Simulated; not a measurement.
# What r²SCAN and CCSD(T) cost for C4H6N2O

C4H6N2O (SMILES Nc1ccn(O)c1) has 13 atoms, and is taken here as neutral and with spin multiplicity 1. A run at the CCSD(T)/def2-SVP level (128 basis functions) finished in 33 s, on 2 threads of an Arm Neoverse V2.

Neighbour distances include: N–O 1.37 Å, C–N 1.36 to 1.40 Å, C–C 1.39 to 1.43 Å, O–H 0.97 Å. Single points, run with an electronic-structure code. Each one ran with 2 threads of an Arm Neoverse V2.

| Method | Basis | Energy (hartree) | Correlation energy (hartree) | Wall time | Notes |
| --- | --- | --- | --- | --- | --- |
| MP2 | def2-TZVPP (301 functions) | −340.05352 | −1.29161 | 11 s | 7 frozen orbitals |
| CCSD(T) | def2-SVP (128 functions) | −339.49742 | −1.12395 | 33 s | 7 frozen orbitals |

No ratio is drawn from the two times, since the runs differ in settings.

Another geometry was used too. Neighbour distances include: N–O 1.38 Å, C–N 1.35 to 1.40 Å, C–C 1.37 to 1.41 Å, O–H 0.97 Å. Single point, computed with an electronic-structure code. Settings: def2-SVP (128 functions); no search from other starts. r²SCAN-D4 took 2.8 s on 2 threads of an Arm Neoverse V2. Result: energy −340.24247 hartree, HOMO–LUMO gap 4.67 eV.

The CCSD(T)/def2-SVP run was launched with `dft run input.yaml --threads 2 --pin off --max-ram 5220MiB --events-out events.jsonl --progress --plain --runs-dir runs`.

Each time is the wall time of a single run on a host shared with other jobs, which makes it rough. The program was a development build of December 2026, and later builds may differ in speed. Unless noted, its times include a search for a lower state from other starts. Results belong to these settings; their convergence is not shown here.
